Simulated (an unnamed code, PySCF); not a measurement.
The cost of calculations on C4H4FNS

C4H4FNS (SMILES Cc1ncc(F)s1) has 11 atoms, and is taken here as neutral and with spin multiplicity 1. A run at the CCSD(T)/def2-SVP level (122 basis functions) took 23 s in the unnamed code, on 2 threads of an Intel Xeon at 2.7 GHz.

Neighbour distances include: C–S 1.73 to 1.76 Å, C–F 1.32 Å, C–N 1.30 to 1.37 Å, C–C 1.36 to 1.49 Å. Single points, computed with the unnamed code. Each one ran with 2 threads of an Intel Xeon at 2.7 GHz.

Method   Basis                       Energy (hartree)  Correlation energy (hartree)  Wall time  Notes
MP2      def2-TZVPP (284 functions)  −706.57941        −1.25878                      12 s       11 frozen orbitals
CCSD(T)  def2-SVP (122 functions)    −705.90030        −1.08144                      23 s       11 frozen orbitals

No cost ratio is given, since the runs differ in settings.

Another geometry was used too. Neighbour distances include: C–S 1.73 to 1.77 Å, C–F 1.33 Å, C–N 1.28 to 1.35 Å, C–C 1.36 to 1.48 Å. NMR calculation with field gradients, computed with PySCF 2.14.0 (with in-house routines). Settings: pcSseg-1 (146 functions); density fitting; PBE0. Result: mean C shielding 65.8 ppm, mean H shielding 27.88 ppm, HOMO–LUMO gap 6.27 eV.

Neighbour distances include: C–S 1.73 to 1.77 Å, C–F 1.33 Å, C–N 1.28 to 1.35 Å, C–C 1.36 to 1.48 Å. Single point, run with the unnamed code. Settings: def2-SVP (122 functions); no search from other starts. r²SCAN-D4 took 3.0 s on 2 threads of an Arm Neoverse V1. Result: energy −707.05639 hartree, HOMO–LUMO gap 4.66 eV.

The CCSD(T)/def2-SVP run was launched with:
    dft run input.yaml --threads 2 --pin off --max-ram 4350MiB --events-out events.jsonl --progress --plain --runs-dir runs

Each time is the wall time of a single run on a host shared with other jobs, which makes it rough. The unnamed code was a development build of December 2026, and later builds may differ in speed. Unless noted, its times include a search for a lower state from other starts. The results hold for the settings shown, and need not be converged.
